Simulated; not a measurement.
# How long does CCSD(T) take for C2H2Ga?

C2H2Ga (SMILES [CH]=[CH][Ga]) has 5 atoms, and is taken here as neutral and with spin multiplicity 2. A run at the CCSD(T)/def2-SVP level (70 basis functions) needed 8.1 s, on 2 threads of an AMD EPYC 7R43 (Zen 3). Every run below took under ten seconds.

Neighbour distances: Ga–C 2.11 Å, C–C 1.29 Å, C–H 1.09 Å. Single points, run with an electronic-structure code. Settings: unrestricted. Hardware for each run: 2 threads of an AMD EPYC 7R43 (Zen 3).

| Method | Basis | Energy (hartree) | Correlation energy (hartree) | Wall time | Notes |
| --- | --- | --- | --- | --- | --- |
| MP2 | def2-TZVPP (138 functions) | −2000.56604 | −0.48657 | 7.5 s | 11 frozen orbitals |
| CCSD(T) | def2-SVP (70 functions) | −2000.21187 | −0.47007 | 8.1 s | 11 frozen orbitals |

No ratio is drawn from the two times, since the runs differ in settings. ⟨S²⟩ of the unrestricted determinant reaches 0.97, against 0.75 for a pure spin state.

Another geometry was used too. Neighbour distances: Ga–C 2.15 Å, C–C 1.30 Å, C–H 1.08 to 1.09 Å. Single point, run with an electronic-structure code. Settings: def2-SVP (70 functions); unrestricted; no search from other starts. r²SCAN-D4 took 3.6 s on 2 threads of an AMD EPYC 7R43 (Zen 3). Result: energy −2001.79185 hartree.

The CCSD(T)/def2-SVP run was launched with `dft run input.yaml --threads 2 --pin off --max-ram 4350MiB --events-out events.jsonl --progress --plain --runs-dir runs`.

Each time is the wall time of a single run on a shared host, where other jobs can slow it. The times of the program are those of a development build of December 2026. Unless noted, its times include a search for a lower state from other starts. Results belong to these settings; their convergence is not shown here.
